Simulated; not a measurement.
# CH2AuN: results and run times by method

CH2AuN has 5 atoms, and is taken here as neutral and with spin multiplicity 1. A run at the CCSD(T)/def2-TZVPP level (146 basis functions) finished in 16 s, on 1 thread of an Arm Neoverse V2. Every run below took under a minute.

Neighbour distances: Au–C 2.03 Å, C–N 1.17 Å, Au–H 1.61 Å, N–H 1.00 Å. Single points, computed with an electronic-structure code. Settings: core potential. Each one ran with 1 thread of an Arm Neoverse V2.

| Method | Basis | Energy (hartree) | Correlation energy (hartree) | HOMO–LUMO gap (eV) | Dipole (D) | Wall time | Notes |
| --- | --- | --- | --- | --- | --- | --- | --- |
| PBE0 | def2-TZVPD (135 functions) | −229.69655 | – | 5.68 | 6.47 | 3.9 s | also forces |
| CCSD(T) | def2-TZVPP (146 functions) | −229.28273 | −0.99722 | – | – | 16 s | 2 frozen orbitals |

No cost ratio is given, since the runs differ in settings.

The CCSD(T)/def2-TZVPP run was launched with `dft run input.yaml --threads 1 --pin off --max-ram 2610MiB --events-out events.jsonl --progress --plain --runs-dir runs`.

Each time is the wall time of a single run on a shared host, where other jobs can slow it. The times of the program are those of a development build of December 2026. Unless noted, its times include a search for a lower state from other starts. The results hold for the settings shown, and need not be converged.
